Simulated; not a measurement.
# ZrF4: results and run times by method

The system is a crystal of composition ZrF4. A run at the r²SCAN level (5 atoms, 6×6×6 k mesh) finished in 5.6 s, on 1 thread of an Arm Neoverse V2, building on an earlier run.

Cell: 5 atoms, space group Im-3m, edges of 4.285 Å, angles of 109.5°, 12.11 Å³ per atom. Single points, run with an electronic-structure code. Settings: a 6×6×6 k mesh; no spin polarisation. Each run used 1 thread of an Arm Neoverse V2.

| Method | Basis | Gap (eV) | Pressure (GPa) | Wall time | Notes |
| --- | --- | --- | --- | --- | --- |
| PBE | PAW, 420 eV | 3.75 | 0.0 | 23 s | also forces, stress, bands on a path, DOS, Bader charges, populations and fields on a grid |
| r²SCAN | PAW, 500 eV | 4.34 | – | 5.6 s | started from an earlier run; also analysis of states |

No ratio is drawn from the two times, since the runs differ in settings.

The r²SCAN run was launched with `dft run input.yaml --threads 1 --pin off --max-ram 2560MiB --backend cpu --events-out ev --progress --plain --runs-dir out`.

Each time is the wall time of a single run on a host shared with other jobs, which makes it rough. The times of the program are those of a development build of December 2026. Gaps are read on the k mesh, which can miss the band edges. The results hold for the settings shown, and need not be converged.
